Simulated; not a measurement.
# Timings for KSiN2H4Cl: SVWN5, CCSD(T) and more

KSiN2H4Cl has 9 atoms, and is taken here as neutral and with spin multiplicity 1. A run at the CCSD(T)/def2-SVP level (108 basis functions) finished in 36 s, on 1 thread of an Intel Xeon at 2.5 GHz (Skylake/Cascade Lake). Every run below took under five minutes.

Neighbour distances include: K–Cl 2.81 Å, K–Si 3.11 Å, Si–Cl 2.09 Å, K–N 2.39 Å. Single points, run with an electronic-structure code. Each one ran with 1 thread of an Intel Xeon at 2.5 GHz (Skylake/Cascade Lake).
- SVWN5 (def2-SVP, 108 functions): 7.2 s; energy −1455.87859 hartree
- B97M-V (def2-TZVPD, 235 functions): 2.3 min; energy −1461.27151 hartree
- B3LYP (def2-TZVPD, 235 functions): 68 s; energy −1461.68945 hartree
- PBE0-D3(BJ) (def2-TZVPD, 235 functions): 63 s; energy −1461.06625 hartree
- CCSD(T) (def2-SVP, 108 functions; 17 frozen orbitals): 36 s; energy −1459.11445 hartree, correlation energy −0.69065 hartree

No ratio to SVWN5/def2-SVP is drawn for the higher levels, since the runs differ in settings.

The CCSD(T)/def2-SVP run was launched with `dft run run.yaml --threads 1 --pin off --max-ram 2610MiB --events-out events.jsonl --progress --plain --runs-dir runs`.

Times are wall-clock times, each measured once on a host shared with other jobs, which makes it rough. The times of the program are those of a development build of December 2026. Unless noted, its times include a search for a lower state from other starts. Results belong to these settings; their convergence is not shown here.
